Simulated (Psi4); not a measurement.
What HF and CCSD cost for CH5BN

CH5BN has 8 atoms, and is taken here as neutral and with spin multiplicity 2. A run at the CCSD/aug-cc-pVDZ level (114 basis functions) needed 2.1 min in Psi4, on 1 thread of an AMD EPYC 9R45 (Zen 5).

Neighbour distances: C–N 1.24 Å, B–N 1.55 Å, C–H 1.11 to 1.12 Å, B–H 1.22 to 1.23 Å. Single points, computed with Psi4 1.11. Settings: unrestricted.

Method  Basis                        Energy (hartree)  Correlation energy (hartree)  Dipole (D)  Wall time  Hardware                                               Notes
HF      3-21G (37 functions)         −119.13725        –                             5.90        2.0 s      1 thread, Intel Xeon Platinum 8488C (Sapphire Rapids)  also forces
B3LYP   6-31G* (55 functions)        −120.61823        –                             3.88        30 s       1 thread, Intel Xeon Platinum 8488C (Sapphire Rapids)  Cartesian functions; also forces
HSE06   aug-cc-pVDZ (114 functions)  −120.47649        –                             4.00        2.1 min    1 thread, Intel Xeon Platinum 8488C (Sapphire Rapids)  also forces
CCSD    aug-cc-pVDZ (114 functions)  −120.25845        −0.43807                      –           2.1 min    1 thread, AMD EPYC 9R45 (Zen 5)                        3 frozen orbitals

No ratio to HF/3-21G is drawn for B3LYP/6-31G*, HSE06/aug-cc-pVDZ or CCSD/aug-cc-pVDZ, since the runs differ in hardware or settings. ⟨S²⟩ of the unrestricted determinant reaches 1.01, against 0.75 for a pure spin state. The T1 diagnostic reaches 0.066, so coupled cluster is less dependable here than usual.

The CCSD/aug-cc-pVDZ run was launched with:
    psi4 input.dat output.dat -n 1

Times are wall-clock times, each measured once on a shared host, where other jobs can slow it. Results belong to these settings; their convergence is not shown here.
